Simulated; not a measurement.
# Timings for ZnSiNH5: HF and r²SCAN

ZnSiNH5 has 8 atoms, and is taken here as neutral and with spin multiplicity 1. A run at the r²SCAN-D4/def2-SVP level (88 basis functions) took 4.8 s, on 2 threads of an AMD EPYC (Zen 3). Every run below took under a minute.

Neighbour distances: Zn–Si 2.78 Å, Si–N 1.76 Å, Si–H 1.46 to 1.48 Å, N–H 1.01 Å. Single points, run with an electronic-structure code. Each one ran with 2 threads of an AMD EPYC (Zen 3).
- r²SCAN-D4 (def2-SVP, 88 functions; no search from other starts): 4.8 s; energy −2126.16172 hartree
- HF (STO-3G, 37 functions): 25 s; energy −2099.42132 hartree

No ratio is drawn from the two times, since the runs differ in settings.

The r²SCAN-D4/def2-SVP run was launched with `dft run input.yaml --threads 2 --pin off --max-ram 4350MiB --events-out events.jsonl --progress --plain --runs-dir runs`.

Each time is the wall time of a single run on a host shared with other jobs, which makes it rough. The program was a development build of December 2026, and later builds may differ in speed. Unless noted, its times include a search for a lower state from other starts. The results hold for the settings shown, and need not be converged.
